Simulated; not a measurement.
# LiI2 at 11 levels of theory: results, times and hardware

LiI2 has 3 atoms, and is taken here with a charge of −1 and with spin multiplicity 1. A run at the CCSD(T)/def2-TZVPPD level (140 basis functions) needed 8.0 s, on 4 threads of an Arm Neoverse V2, building on an earlier run.

Neighbour distances: Li–I 2.55 Å. Single points, run with an electronic-structure code. Settings: no search from other starts. Hardware for each run: 4 threads of an Arm Neoverse V2.

| Method | Basis | Energy (hartree) | Correlation energy (hartree) | HOMO–LUMO gap (eV) | Wall time | Notes |
| --- | --- | --- | --- | --- | --- | --- |
| LDA | def2-TZVPD (135 functions) | −602.20057 | – | 4.32 | 0.45 s | core potential; started from an earlier run |
| PBE-D4 | def2-TZVPD (135 functions) | −603.12434 | – | 4.26 | 0.85 s | core potential; started from an earlier run |
| r²SCAN-D4 | def2-TZVPD (135 functions) | −603.40404 | – | 5.02 | 1.9 s | core potential; started from an earlier run; also forces |
| HF | STO-3G (59 functions) | −13708.89847 | – | 12.36 | 0.25 s |  |
| BHLYP-D4 | def2-TZVPD (135 functions) | −603.08914 | – | 6.87 | 1.4 s | core potential; started from an earlier run |
| PBE0-D4 | def2-TZVPD (135 functions) | −603.18524 | – | 5.74 | 1.1 s | core potential; started from an earlier run |
| ωB97M-V | def2-TZVPD (135 functions) | −603.13512 | – | 8.10 | 3.7 s | core potential; started from an earlier run |
| PBE-QIDH | def2-TZVPD (135 functions) | −602.88595 | – | – | 2.0 s | 8 frozen orbitals; core potential; started from an earlier run |
| MP2 | def2-TZVPD (135 functions) | −602.05087 | −1.03940 | – | 0.85 s | 8 frozen orbitals; core potential; started from an earlier run |
| RPA@PBE | def2-TZVPD (135 functions) | −602.30887 | −1.31641 | – | 2.1 s | 8 frozen orbitals; core potential; started from an earlier run |
| CCSD(T) | def2-TZVPPD (140 functions) | −602.02350 | −1.01097 | – | 8.0 s | 8 frozen orbitals; core potential; started from an earlier run |

No ratio to PBE-D4/def2-TZVPD is drawn for the higher levels, because of different settings or a start from an earlier run.

The CCSD(T)/def2-TZVPPD run was launched with `dft run in.yaml --threads 4 --pin off --events-out ev --progress --plain --max-ram 3916MiB`.

Each time is the wall time of a single run on a host shared with other jobs, which makes it rough. The times of the program are those of a development build of December 2026. Results belong to these settings; their convergence is not shown here.
